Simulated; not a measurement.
How long does CCSD(T) take for C2H4N2O?

C2H4N2O (SMILES N#COCN) has 9 atoms, and is taken here as neutral and with spin multiplicity 1. A run at the CCSD(T)/def2-TZVPP level (211 basis functions) took 3.1 min, on 2 threads of an AMD EPYC. Every run below took under five minutes.

Neighbour distances: C–O 1.28 to 1.51 Å, C–N 1.16 to 1.38 Å, N–H 1.01 Å, C–H 1.09 Å. Single points, computed with an electronic-structure code. Hardware for each run: 2 threads of an AMD EPYC.

Method      Basis                       Energy (hartree)  Correlation energy (hartree)  HOMO–LUMO gap (eV)  Dipole (D)  Wall time  Notes
LDA         def2-TZVPP (211 functions)  −261.27496        –                             6.57                –           2.4 s
revPBE-D4   def2-TZVPP (211 functions)  −263.35971        –                             6.43                –           3.6 s
B97M-V      def2-TZVPP (211 functions)  −263.37287        –                             7.04                –           13 s
r²SCAN-D4   def2-TZVPP (211 functions)  −263.27248        –                             7.29                5.26        7.0 s      also forces
HSE06-D4    def2-TZVPP (211 functions)  −263.10492        –                             8.00                –           6.0 s
PBE0-D4     def2-TZVPP (211 functions)  −263.11822        –                             8.78                –           5.5 s
r²SCAN0-D4  def2-TZVPP (211 functions)  −263.23166        –                             9.53                –           7.5 s
PBE-QIDH    def2-TZVPP (211 functions)  −263.07279        –                             –                   –           13 s       5 frozen orbitals
MP2         def2-QZVPP (405 functions)  −262.92873        −1.01799                      –                   –           40 s       5 frozen orbitals
RPA@PBE     def2-TZVPP (211 functions)  −263.32252        −1.47966                      –                   –           12 s       5 frozen orbitals
CCSD(T)     def2-TZVPP (211 functions)  −262.90831        −1.00909                      –                   –           3.1 min    5 frozen orbitals

On like hardware and at like settings, PBE-QIDH/def2-TZVPP took about 5.3 times as long as LDA/def2-TZVPP, RPA@PBE/def2-TZVPP about 5.1 times and CCSD(T)/def2-TZVPP about 78 times. No ratio to LDA/def2-TZVPP is drawn for r²SCAN-D4/def2-TZVPP or MP2/def2-QZVPP, since the runs differ in settings.

The CCSD(T)/def2-TZVPP run was launched with:
    dft run in.yaml --threads 2 --pin off --events-out ev --progress --plain --max-ram 4352MiB

Times are wall-clock times, each measured once on a shared host, where other jobs can slow it. The program was a development build of December 2026, and later builds may differ in speed. Unless noted, its times include a search for a lower state from other starts. The results hold for the settings shown, and need not be converged.
